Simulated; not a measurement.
# BeBr: results and run times by method

BeBr has 2 atoms, and is taken here with a charge of +1 and with spin multiplicity 3, which need not be its ground state. A run at the full CI/STO-3G level (23 basis functions) finished in 4.3 s, on 1 thread of an AMD EPYC. Every run below took under five minutes.

Neighbour distances: Be–Br 1.87 Å. Single points, computed with an electronic-structure code. Settings: 6-31G (38 functions). Hardware for each run: 1 thread of an Arm Neoverse V1.

| Method | Energy (hartree) | Correlation energy (hartree) | Wall time | Notes |
| --- | --- | --- | --- | --- |
| PBE | −2587.66534 | – | 1.0 s | unrestricted |
| r²SCAN | −2588.04796 | – | 3.0 s | unrestricted; also forces |
| HF | −2586.30648 | – | 0.42 s | unrestricted |
| B3LYP | −2588.12085 | – | 1.1 s | unrestricted |
| CAM-B3LYP | −2588.19526 | – | 1.6 s | unrestricted |
| HSE06 | −2587.76877 | – | 1.4 s | unrestricted |
| B2PLYP | −2587.61980 | – | 2.0 s | 15 frozen orbitals; unrestricted |
| MP2 | −2586.52816 | −0.22168 | 0.54 s | no frozen orbitals; unrestricted |
| RPA@PBE | −2586.39507 | −0.10042 | 1.6 s | 15 frozen orbitals; unrestricted |
| MRCISD+Q(8,7) | −2586.34928 | – | 5.0 s | frozen core; restricted open-shell |
| CCSD(T) | −2586.34940 | −0.04292 | 2.0 s | 15 frozen orbitals; unrestricted; also forces |
| CCSDT | −2586.47713 | −0.17150 | 1.8 min | 9 frozen orbitals; restricted open-shell; also forces |
| CCSDT(Q) | −2586.34960 | −0.04312 | 4.7 s | 15 frozen orbitals; unrestricted |

No ratio to PBE is drawn for the higher levels, because of different settings or searches for a lower state. CCSDT(Q) lies 0.20 millihartree below CCSD(T).

Another geometry was used too. No bond of normal length joins Br and Be, which come within 4.96 Å. The geometry need not be a minimum. Single points, run with an electronic-structure code. Each run used 1 thread of an AMD EPYC.

| Method | Basis | Energy (hartree) | Wall time | Notes |
| --- | --- | --- | --- | --- |
| PBE | cc-pVDZ (41 functions) | −2588.00065 | 8.5 s | unrestricted |
| full CI | STO-3G (23 functions) | −2558.73662 | 4.3 s | 9 frozen orbitals; restricted open-shell |

No cost ratio is given, since the runs differ in settings.

The full CI/STO-3G run was launched with `dft run in.yaml --threads 1 --pin off --events-out ev --progress --plain --max-ram 2393MiB`.

Times are wall-clock times, each measured once on a host shared with other jobs, which makes it rough. The program was a development build of December 2026, and later builds may differ in speed. Unless noted, its times include a search for a lower state from other starts. Results belong to these settings; their convergence is not shown here.
